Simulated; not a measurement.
# How long does B3LYP take for Li2F?

Li2F has 3 atoms, and is taken here as neutral and with spin multiplicity 2. A run at the B3LYP-D4/def2-TZVPD level (74 basis functions) took 1.9 s, on 1 thread of an Arm Neoverse V2. Every run below took under ten seconds.

Neighbour distances: Li–F 2.05 Å. No bond of normal length joins LiF and Li, which come within 3.39 Å. Single point with forces, computed with an electronic-structure code. Settings: def2-TZVPD (74 functions); unrestricted. B3LYP-D4 took 1.9 s on 1 thread of an Arm Neoverse V2. Result: energy −114.95316 hartree, dipole 12.61 D.

Another geometry was used too. Neighbour distances: Li–F 1.56 Å. No bond of normal length joins Li and LiF, which come within 3.28 Å. Single point with forces, computed with an electronic-structure code. Settings: def2-TZVPD (74 functions); unrestricted. PBE0-D4 took 2.9 s on 1 thread of an Arm Neoverse N1. Result: energy −114.82616 hartree, dipole 7.39 D.

The B3LYP-D4 run was launched with `dft run input.yaml --threads 1 --pin off --max-ram 2560MiB --backend cpu --events-out ev --progress --plain --runs-dir out`.

Times are wall-clock times, each measured once on a shared host, where other jobs can slow it. The program was a development build of December 2026, and later builds may differ in speed. Unless noted, its times include a search for a lower state from other starts. The results hold for the settings shown, and need not be converged.
